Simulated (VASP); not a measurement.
# How long does r²SCAN take for Ba2CeCu3O7?

The system is a crystal of composition Ba2CeCu3O7. A run at the r²SCAN level (13 atoms, 5×5×2 k mesh) needed 22 min in VASP, with 1 MPI rank on an Intel Xeon 6975P-C (Granite Rapids).

Cell: 13 atoms, space group Pmmm, edges of 3.863, 3.920 and 11.775 Å, angles of 90°, 13.72 Å³ per atom. Single point with forces and stress, computed with VASP 6.6.1. Settings: plane waves to 520 eV with PAW (Ba_sv, Ce, Cu, O); a 5×5×2 k mesh; no spin polarisation. r²SCAN took 22 min with 1 MPI rank on an Intel Xeon 6975P-C (Granite Rapids). Result: no gap, pressure −2.8 GPa, largest force 2.199 eV/Å.

The forces show that the atoms are well away from equilibrium. The time of r²SCAN includes a first step with PBE, which took 4.4 min.

Another cell: 13 atoms, space group Pmmm, edges of 3.896, 3.953 and 11.874 Å, angles of 90°, 14.07 Å³ per atom. Single point with forces and stress, computed with VASP 6.6.1. Settings: plane waves to 520 eV with PAW (Ba_sv, Ce, Cu, O); a 5×5×2 k mesh; no spin polarisation. PBEsol took 12 min with 1 MPI rank on an Intel Xeon 6975P-C (Granite Rapids). Result: no gap, pressure −7.8 GPa, largest force 1.965 eV/Å.

The forces show that the atoms are well away from equilibrium.

Each step of the r²SCAN run was launched with `mpirun -np 1 vasp_std > vasp.out`.

Times are wall-clock times, each measured once on a shared host, where other jobs can slow it. The results hold for the settings shown, and need not be converged.
